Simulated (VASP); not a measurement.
# What PBE and r²SCAN cost for Na2AsI

The system is a crystal of composition Na2AsI. A run at the r²SCAN level (4 atoms, 7×7×7 k mesh) needed 4.3 min in VASP, with 1 MPI rank on an Intel Xeon. Every run below took under five minutes.

Cell: 4 atoms, space group R-3m, edges of 4.269, 4.269 and 7.624 Å, angles of 73.7°, 90° and 60°, 28.47 Å³ per atom. Single points with forces, stress and fields on a grid, run with VASP 6.6.1. Settings: no spin polarisation.
- PBE (plane waves to 500 eV with PAW (As, I, Na_pv); 5×5×5 mesh): 19 s with 1 MPI rank on an AMD EPYC (Zen 5); no gap, pressure 2.1 GPa, largest force 0.884 eV/Å
- r²SCAN (plane waves to 550 eV with PAW (As, I, Na_pv); 7×7×7 mesh): 4.3 min with 1 MPI rank on an Intel Xeon; no gap, pressure 1.4 GPa, largest force 0.944 eV/Å

No cost ratio is given, since the runs differ in hardware and settings. The forces show that the atoms are well away from equilibrium. The time of r²SCAN includes a first step with PBE, which took 59 s.

Each step of the r²SCAN run was launched with `mpirun -np 1 vasp_std > vasp.out`.

Each time is the wall time of a single run on a shared host, where other jobs can slow it. The results hold for the settings shown, and need not be converged.
